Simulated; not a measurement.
# Si3H5 at 6 levels of theory: results, times and hardware

Si3H5 has 8 atoms, and is taken here with a charge of +1 and with spin multiplicity 1. A run at the CCSD(T)/def2-TZVPP level (196 basis functions) needed 24 s, on 2 threads of an Arm Neoverse V2. Every run below took under a minute.

Neighbour distances: Si–Si 2.14 to 2.59 Å, Si–H 1.48 to 1.68 Å. Single points, run with an electronic-structure code. Settings: def2-TZVPP (196 functions). Hardware for each run: 2 threads of an Arm Neoverse V2.

| Method | Energy (hartree) | Correlation energy (hartree) | HOMO–LUMO gap (eV) | Wall time | Notes |
| --- | --- | --- | --- | --- | --- |
| PBE-D4 | −870.69970 | – | – | 1.9 s |  |
| r²SCAN-D4 | −871.06101 | – | – | 3.7 s |  |
| B3LYP-D4 | −871.21321 | – | – | 2.4 s |  |
| PBE0-D4 | −870.77892 | – | 4.08 | 2.5 s |  |
| ωB97M-V | −871.05988 | – | – | 8.5 s |  |
| CCSD(T) | −869.79268 | −0.41966 | – | 24 s | 15 frozen orbitals |

On like hardware and at like settings, r²SCAN-D4 took about 2.0 times as long as PBE-D4, ωB97M-V about 4.6 times and CCSD(T) about 13 times.

The CCSD(T) run was launched with `dft run in.yaml --threads 2 --pin off --events-out ev --progress --plain --max-ram 4352MiB`.

Times are wall-clock times, each measured once on a shared host, where other jobs can slow it. The times of the program are those of a development build of December 2026. Unless noted, its times include a search for a lower state from other starts. Results belong to these settings; their convergence is not shown here.
